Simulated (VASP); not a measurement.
The cost of calculations on Ti6InO16

The system is a supercell of composition Ti6InO16 with a charge of −4 per cell. A run at the PBE0 level (23 atoms, 1×1×1 k mesh) took 7.3 min in VASP, with 1 MPI rank on an Intel Xeon.

Cell: 23 atoms, edges of 7.597, 7.597 and 5.545 Å, angles of 110°, 110° and 90°, 12.17 Å³ per atom. Single points with forces, stress, populations and fields on a grid, run with VASP 6.6.1. Settings: plane waves to 520 eV with PAW (In_d, O, Ti_sv); a 1×1×1 k mesh; spin-polarised; total moment held. Each run used 1 MPI rank on an Intel Xeon.

Method  Largest force (eV/Å)  Net moment (μB)  Wall time  Notes
PBE     0.086                 1.00             2.3 min
PBE0    0.650                 1.00             7.3 min    PRECFOCK = Fast

No ratio is drawn from the two times, since the runs differ in settings. The time of PBE0 includes a first step with PBE, which took 1.8 min.

Each step of the PBE0 run was launched with:
    mpirun -np 1 vasp_gam > vasp.out

Each time is the wall time of a single run on a shared host, where other jobs can slow it. The 1×1×1 mesh is coarse, and a denser one would cost more. The results hold for the settings shown, and need not be converged.
